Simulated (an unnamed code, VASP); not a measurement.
# The cost of calculations on Cs8Pb7Br24

The system is a supercell of composition Cs8Pb7Br24 with a charge of +1 per cell. A run at the HSE06 level (39 atoms, 1×1×1 shifted k mesh) needed 84 s in the unnamed code, on one NVIDIA H100 GPU and 4 threads of an AMD EPYC 7R13 (Zen 3).

Cell: 39 atoms, edges of 11.763 Å, angles of 90°, 41.74 Å³ per atom. Single point with forces, populations, fields on a grid and analysis of states, computed with the unnamed code. Settings: plane waves to 420 eV with PAW; a 1×1×1 shifted k mesh; spin-polarised; symmetry off. HSE06 took 84 s on one NVIDIA H100 GPU and 4 threads of an AMD EPYC 7R13 (Zen 3). Result: largest force 0.103 eV/Å.

At one k point in this cell, the results of HSE06 may be off.

Cell: 39 atoms, edges of 11.763 Å, angles of 90°, 41.74 Å³ per atom. Its atoms' positions may differ from those above. Single point with forces, stress, populations and fields on a grid, computed with VASP 6.6.1. Settings: plane waves to 400 eV with PAW (Br, Cs_sv, Pb_d); a 1×1×1 shifted k mesh; spin-polarised; symmetry off; total moment held; PBEsol. Result: largest force 0.029 eV/Å, net moment 1.00 μB.

The HSE06 run was launched with `dft run in.yaml --threads 4 --pin off --max-ram 42750MiB --runs-dir r --events-out ev --progress --plain --backend cuda --devices 0, --max-vram 37GiB`.

Each time is the wall time of a single run on a host shared with other jobs, which makes it rough. Other jobs may have used the GPU too. The unnamed code was a development build of December 2026, and later builds may differ in speed. With spin, its times can include a search for a lower state. The results hold for the settings shown, and need not be converged.
